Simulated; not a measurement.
# SiH3TeO at 6 levels of theory: results, times and hardware

SiH3TeO has 6 atoms, and is taken here with a charge of −1 and with spin multiplicity 1. A run at the CCSD(T)/def2-TZVPPD level (198 basis functions) finished in 1.7 min, on 2 threads of an Arm Neoverse V2. Every run below took under five minutes.

Neighbour distances: Si–Te 2.61 Å, Te–O 1.84 Å, Te–H 1.70 Å, Si–H 1.53 Å. Single points, run with an electronic-structure code. Settings: def2-TZVPPD (198 functions); core potential. Each one ran with 2 threads of an Arm Neoverse V2.
- PBE-D4: 2.3 s; energy −634.35458 hartree
- r²SCAN-D4: 4.6 s; energy −634.61816 hartree
- B3LYP-D4: 3.3 s; energy −634.69974 hartree
- PBE0-D4: 3.1 s; energy −634.38488 hartree, HOMO–LUMO gap 4.21 eV
- ωB97M-V: 12 s; energy −634.49082 hartree
- CCSD(T) (10 frozen orbitals): 1.7 min; energy −633.41973 hartree, correlation energy −0.89436 hartree

At the same numerical settings on the same kind of machine, r²SCAN-D4 took about 2.0 times as long as PBE-D4, ωB97M-V about 5.0 times and CCSD(T) about 44 times.

The CCSD(T) run was launched with `dft run in.yaml --threads 2 --pin off --events-out ev --progress --plain --max-ram 4352MiB`.

Each time is the wall time of a single run on a shared host, where other jobs can slow it. The times of the program are those of a development build of December 2026. Unless noted, its times include a search for a lower state from other starts. The results hold for the settings shown, and need not be converged.
